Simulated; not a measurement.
# Timings for C5H6N2OSi: r²SCAN, CCSD(T) and more

C5H6N2OSi (SMILES C#Cc1nccn1[SiH2]O) has 15 atoms, and is taken here as neutral and with spin multiplicity 1. A run at the CCSD(T)/def2-SVP level (160 basis functions) finished in 64 s, on 4 threads of an Arm Neoverse V1.

Neighbour distances include: Si–O 1.66 Å, Si–N 1.81 Å, C–N 1.33 to 1.40 Å, C–C 1.23 to 1.42 Å. Single points, run with an electronic-structure code. Each one ran with 4 threads of an Arm Neoverse V1.
- MP2 (def2-TZVPP, 374 functions; 13 frozen orbitals): 17 s; energy −667.21457 hartree, correlation energy −1.53857 hartree
- CCSD(T) (def2-SVP, 160 functions; 13 frozen orbitals): 64 s; energy −666.47863 hartree, correlation energy −1.34386 hartree

No cost ratio is given, since the runs differ in settings.

Another geometry was used too. Neighbour distances include: Si–O 1.62 Å, Si–N 1.76 Å, C–N 1.31 to 1.38 Å, C–C 1.20 to 1.40 Å. Single point, computed with an electronic-structure code. Settings: def2-SVP (160 functions); no search from other starts. r²SCAN-D4 took 2.5 s on 4 threads of an Arm Neoverse V1. Result: energy −667.73951 hartree.

The CCSD(T)/def2-SVP run was launched with `dft run input.yaml --threads 4 --pin off --max-ram 7830MiB --events-out events.jsonl --progress --plain --runs-dir runs`.

Each time is the wall time of a single run on a shared host, where other jobs can slow it. The program was a development build of December 2026, and later builds may differ in speed. Unless noted, its times include a search for a lower state from other starts. Results belong to these settings; their convergence is not shown here.
